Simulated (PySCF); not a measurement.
# What KT3 and PBE0 cost for C4H4F2

C4H4F2 (SMILES C#CC(C)(F)F) has 10 atoms, and is taken here as neutral and with spin multiplicity 1. An NMR calculation at the PBE0/pcSseg-1 level (122 basis functions) finished in 13 s in PySCF, on 1 thread of an Arm Neoverse N1. Every run below took under five minutes.

Neighbour distances: C–F 1.36 Å, C–C 1.21 to 1.51 Å, C–H 1.08 to 1.10 Å. NMR calculations, computed with PySCF 2.14.0 (with in-house routines). Settings: density fitting. Each one ran with 1 thread of an Arm Neoverse N1.

| Method | Basis | Mean C shielding (ppm) | Mean H shielding (ppm) | HOMO–LUMO gap (eV) | Wall time | Notes |
| --- | --- | --- | --- | --- | --- | --- |
| KT3 | pcSseg-2 (272 functions) | 108.7 | 29.48 | 6.43 | 62 s |  |
| PBE0 | pcSseg-1 (122 functions) | 107.3 | 29.01 | 8.89 | 13 s | continuum solvent, methanol |

No ratio is drawn from the two times, since the runs differ in settings.

Each time is the wall time of a single run on a host shared with other jobs, which makes it rough. The results hold for the settings shown, and need not be converged.
